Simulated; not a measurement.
# Mo17AlS36: results and run times by method

The system is a supercell of composition Mo17AlS36 with a charge of +1 per cell. A run at the HSE06 level (54 atoms, 1×1×1 shifted k mesh) needed 3.2 min, on 8 threads of an Arm Neoverse V2, building on an earlier run. Every run below took under five minutes.

Cell: 54 atoms, edges of 9.367, 9.367 and 12.083 Å, angles of 90°, 90° and 120°, 17.00 Å³ per atom. Single points with forces, run with an electronic-structure code. Settings: a 1×1×1 shifted k mesh; no spin polarisation. Each run used 8 threads of an Arm Neoverse V2.

| Method | Basis | Gap (eV) | Largest force (eV/Å) | Wall time | Notes |
| --- | --- | --- | --- | --- | --- |
| LDA | PAW (an earlier set), 420 eV | 0.14 | 0.396 | 9.6 s |  |
| PBE | PAW (an earlier set), 550 eV | 0.15 | 0.015 | 16 s |  |
| r²SCAN | PAW (an earlier set), 500 eV | 0.18 | 0.237 | 17 s |  |
| HSE06 | PAW (an earlier set), 420 eV | – | 0.607 | 3.2 min | started from an earlier run; also populations and analysis of states |

No ratio to PBE is drawn for r²SCAN or HSE06, since the runs differ in settings. At one k point in this cell, the results of HSE06 may be off.

The HSE06 run was launched with `dft run input.yaml --threads 8 --pin off --max-ram 18841MiB --backend cpu --events-out ev --progress --plain --runs-dir out`.

Times are wall-clock times, each measured once on a host shared with other jobs, which makes it rough. The program was a development build of December 2026, and later builds may differ in speed. Gaps lie between the cell's highest filled and lowest empty level on the k mesh. The 1×1×1 mesh is coarse, and a denser one would cost more. The results hold for the settings shown, and need not be converged.
